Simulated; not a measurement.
# How long does r²SCAN take for BSnSiH3ClF?

BSnSiH3ClF has 8 atoms, and is taken here as neutral and with spin multiplicity 1. A run at the r²SCAN-D4/def2-SVP level (105 basis functions) finished in 1.2 s, on 2 threads of an Intel Xeon 6975P-C (Granite Rapids). Every run below took under ten seconds.

Neighbour distances include: Sn–Cl 2.37 Å, B–Sn 2.43 Å, Si–F 1.64 Å, B–Si 1.95 Å. Single points, run with an electronic-structure code. Hardware for each run: 2 threads of an Intel Xeon 6975P-C (Granite Rapids).

| Method | Basis | Energy (hartree) | HOMO–LUMO gap (eV) | Wall time | Notes |
| --- | --- | --- | --- | --- | --- |
| r²SCAN-D4 | def2-SVP (105 functions) | −1090.16484 | 1.94 | 1.2 s | no search from other starts; core potential |
| HF | STO-3G (58 functions) | −6827.66597 | – | 0.56 s |  |

No cost ratio is given, since the runs differ in settings.

The r²SCAN-D4/def2-SVP run was launched with `dft run input.yaml --threads 2 --pin off --max-ram 4350MiB --events-out events.jsonl --progress --plain --runs-dir runs`.

Each time is the wall time of a single run on a host shared with other jobs, which makes it rough. The program was a development build of December 2026, and later builds may differ in speed. Unless noted, its times include a search for a lower state from other starts. The results hold for the settings shown, and need not be converged.
